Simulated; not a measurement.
# BSi23HO48 at 2 levels of theory: results, times and hardware

The system is a supercell of composition BSi23HO48 with a charge of +1 per cell. A run at the r²SCAN level (73 atoms, 1×1×1 k mesh) took 32 s, on 8 threads of an AMD EPYC 7R43 (Zen 3).

Cell: 73 atoms, edges of 10.042, 10.042 and 11.019 Å, angles of 90°, 90° and 120°, 13.18 Å³ per atom. Single points with forces, computed with an electronic-structure code. Settings: spin-polarised; total moment held. Hardware for each run: 8 threads of an AMD EPYC 7R43 (Zen 3).

| Method | Basis | k mesh | Gap (eV) | Largest force (eV/Å) | Net moment (μB) | Wall time | Notes |
| --- | --- | --- | --- | --- | --- | --- | --- |
| PBE | PAW (an earlier set), 420 eV | 2×2×2 shifted | 0.03 | 0.142 | 1.00 | 2.2 min | started from an earlier run; also populations, field gradients and analysis of states |
| r²SCAN | PAW (an earlier set), 500 eV | 1×1×1 | 0.09 | 0.406 | 1.00 | 32 s |  |

No cost ratio is given, since the runs differ in settings.

The r²SCAN run was launched with `dft run input.yaml --threads 8 --pin off --max-ram 19783MiB --backend cpu --events-out ev --progress --plain --runs-dir out`.

Each time is the wall time of a single run on a host shared with other jobs, which makes it rough. The times of the program are those of a development build of December 2026. With spin, its times can include a search for a lower state. Gaps lie between the cell's highest filled and lowest empty level on the k mesh. The 1×1×1 mesh is coarse, and a denser one would cost more. Results belong to these settings; their convergence is not shown here.
